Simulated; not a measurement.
# The cost of calculations on Al4Sb3

Al4Sb3 has 7 atoms, and is taken here with a charge of +1 and with spin multiplicity 1. A run at the CCSD(T)/def2-SVP level (150 basis functions) needed 37 s, on 4 threads of an Arm Neoverse V2, building on an earlier run.

Neighbour distances: Sb–Sb 2.89 Å, Al–Sb 2.58 to 2.81 Å, Al–Al 2.54 to 2.76 Å. Single points, run with an electronic-structure code. Settings: no search from other starts; core potential; started from an earlier run. Each run used 4 threads of an Arm Neoverse V2.

| Method | Basis | Energy (hartree) | Correlation energy (hartree) | HOMO–LUMO gap (eV) | Wall time | Notes |
| --- | --- | --- | --- | --- | --- | --- |
| PBE-D4 | def2-TZVP (298 functions) | −1689.93736 | – | 1.42 | 7.0 s | also forces |
| revPBE-D4 | def2-TZVP (298 functions) | −1690.42251 | – | 1.43 | 4.9 s |  |
| r²SCAN-D4 | def2-TZVP (298 functions) | −1690.62249 | – | 1.58 | 12 s |  |
| PBE0-D4 | def2-TZVP (298 functions) | −1690.03336 | – | 2.55 | 12 s |  |
| ωB97M-V | def2-TZVP (298 functions) | −1690.25002 | – | 5.55 | 33 s |  |
| CCSD(T) | def2-SVP (150 functions) | −1685.65043 | −0.64905 | – | 37 s | 32 frozen orbitals |

No ratio to PBE-D4/def2-TZVP is drawn for the higher levels, since the runs differ in settings.

The CCSD(T)/def2-SVP run was launched with `dft run in.yaml --threads 4 --pin off --events-out ev --progress --plain --max-ram 4787MiB`.

Each time is the wall time of a single run on a host shared with other jobs, which makes it rough. The times of the program are those of a development build of December 2026. The results hold for the settings shown, and need not be converged.
